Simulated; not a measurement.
# How long does CCSD(T) take for CH7BGaNO?

CH7BGaNO has 12 atoms, and is taken here as neutral and with spin multiplicity 1. A run at the CCSD(T)/def2-TZVPP level (270 basis functions) finished in 6.6 min, on 4 threads of an Arm Neoverse V1. Every run below took under ten minutes.

Neighbour distances include: Ga–O 2.22 Å, Ga–N 1.92 Å, C–O 1.46 Å, C–N 1.42 Å. Single points, run with an electronic-structure code. Each run used 4 threads of an Arm Neoverse V1.

| Method | Basis | Energy (hartree) | Correlation energy (hartree) | HOMO–LUMO gap (eV) | Dipole (D) | Wall time | Notes |
| --- | --- | --- | --- | --- | --- | --- | --- |
| LDA | def2-TZVPP (270 functions) | −2117.40160 | – | 4.48 | – | 1.6 s |  |
| BLYP-D4 | def2-TZVPP (270 functions) | −2122.11418 | – | 4.57 | – | 3.2 s |  |
| B97M-V | def2-TZVPP (270 functions) | −2121.71003 | – | 5.10 | – | 14 s |  |
| r²SCAN-D4 | def2-TZVPP (270 functions) | −2121.97774 | – | 5.25 | 3.65 | 7.0 s | also forces |
| HSE06-D4 | def2-TZVPP (270 functions) | −2121.60688 | – | 5.94 | – | 5.0 s |  |
| PBE0-D4 | def2-TZVPP (270 functions) | −2121.61880 | – | 6.71 | – | 4.9 s |  |
| r²SCANh-D4 | def2-TZVPP (270 functions) | −2121.95755 | – | 6.00 | – | 8.5 s |  |
| PBE-QIDH | def2-TZVPP (270 functions) | −2121.25020 | – | – | – | 10 s | 13 frozen orbitals |
| MP2 | def2-QZVPP (527 functions) | −2120.59980 | −1.25739 | – | – | 53 s | 13 frozen orbitals |
| RPA@PBE | def2-TZVPP (270 functions) | −2120.76936 | −1.55285 | – | – | 7.5 s | 13 frozen orbitals |
| CCSD(T) | def2-TZVPP (270 functions) | −2120.32201 | −1.02928 | – | – | 6.6 min | 13 frozen orbitals |

At the same numerical settings on the same kind of machine, PBE-QIDH/def2-TZVPP took about 6.1 times as long as LDA/def2-TZVPP, RPA@PBE/def2-TZVPP about 4.6 times and CCSD(T)/def2-TZVPP about 240 times. No ratio to LDA/def2-TZVPP is drawn for r²SCAN-D4/def2-TZVPP or MP2/def2-QZVPP, since the runs differ in settings.

The CCSD(T)/def2-TZVPP run was launched with `dft run in.yaml --threads 4 --pin off --events-out ev --progress --plain --max-ram 10444MiB`.

Times are wall-clock times, each measured once on a shared host, where other jobs can slow it. The program was a development build of December 2026, and later builds may differ in speed. Unless noted, its times include a search for a lower state from other starts. Results belong to these settings; their convergence is not shown here.
